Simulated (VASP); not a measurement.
# How long does r²SCAN take for SeS?

The system is a crystal of composition SeS. A run at the r²SCAN level (2 atoms, 10×10×10 k mesh) took 50 s in VASP, with 1 MPI rank on an Intel Xeon Platinum 8488C (Sapphire Rapids).

Cell: 2 atoms, space group F-43m, edges of 4.288 Å, angles of 60°, 27.88 Å³ per atom. Single points, computed with VASP 6.6.1. Settings: a 16×16×16 k mesh; no spin polarisation.

| Method | Basis | Gap (eV) | Pressure (GPa) | Wall time | Hardware | Notes |
| --- | --- | --- | --- | --- | --- | --- |
| PBE | PAW (S, Se), 520 eV | none | 0.0 | 34 s | 1 MPI rank, AMD EPYC 9R45 (Zen 5) | also fields on a grid |
| PBEsol | PAW (S, Se), 500 eV | none | −2.2 | 45 s | 1 MPI rank, AMD EPYC (Zen 5) |  |

No cost ratio is given, since the runs differ in hardware and settings.

Another cell: 2 atoms, space group F-43m, edges of 4.177 Å, angles of 60°, 25.77 Å³ per atom. Single point with fields on a grid, run with VASP 6.6.1. Settings: plane waves to 550 eV with PAW (S, Se); a 10×10×10 k mesh; no spin polarisation. r²SCAN took 50 s with 1 MPI rank on an Intel Xeon Platinum 8488C (Sapphire Rapids). Result: no gap, pressure 3.0 GPa.

The time of r²SCAN includes a first step with PBE, which took 9.9 s.

Each step of the r²SCAN run was launched with `mpirun -np 1 vasp_std > vasp.out`.

Times are wall-clock times, each measured once on a shared host, where other jobs can slow it. The results hold for the settings shown, and need not be converged.
